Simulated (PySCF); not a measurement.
# The cost of calculations on C4H6AlCl

C4H6AlCl (SMILES CC#[C][Al]([CH3])[Cl]) has 12 atoms, and is taken here as neutral and with spin multiplicity 1. An NMR calculation at the B3LYP/pcSseg-1 level (146 basis functions) finished in 11 s in PySCF, on 1 thread of an Arm Neoverse V2. Every run below took under a minute.

Neighbour distances: Al–Cl 2.11 Å, Al–C 1.89 to 1.94 Å, C–C 1.22 to 1.45 Å, C–H 1.10 Å. NMR calculations, run with PySCF 2.14.0 (with in-house routines). Settings: pcSseg-1 (146 functions); density fitting. Each one ran with 1 thread of an Arm Neoverse V2.
- BP86: 14 s; mean C shielding 129.8 ppm, mean H shielding 30.37 ppm, HOMO–LUMO gap 4.57 eV
- PBE: 14 s; mean C shielding 130.1 ppm, mean H shielding 30.32 ppm, HOMO–LUMO gap 4.54 eV
- B3LYP: 11 s; mean C shielding 129.0 ppm, mean H shielding 30.52 ppm, HOMO–LUMO gap 6.07 eV
- PBE0: 10 s; mean C shielding 133.3 ppm, mean H shielding 30.39 ppm, HOMO–LUMO gap 6.51 eV
- ωB97X-D: 15 s; mean C shielding 133.8 ppm, mean H shielding 30.55 ppm, HOMO–LUMO gap 10.07 eV

With matching settings and hardware, PBE0 took about 0.74 times as long as PBE. A ratio under one can come from fewer iterations or a quieter host.

Times are wall-clock times, each measured once on a shared host, where other jobs can slow it. Results belong to these settings; their convergence is not shown here.
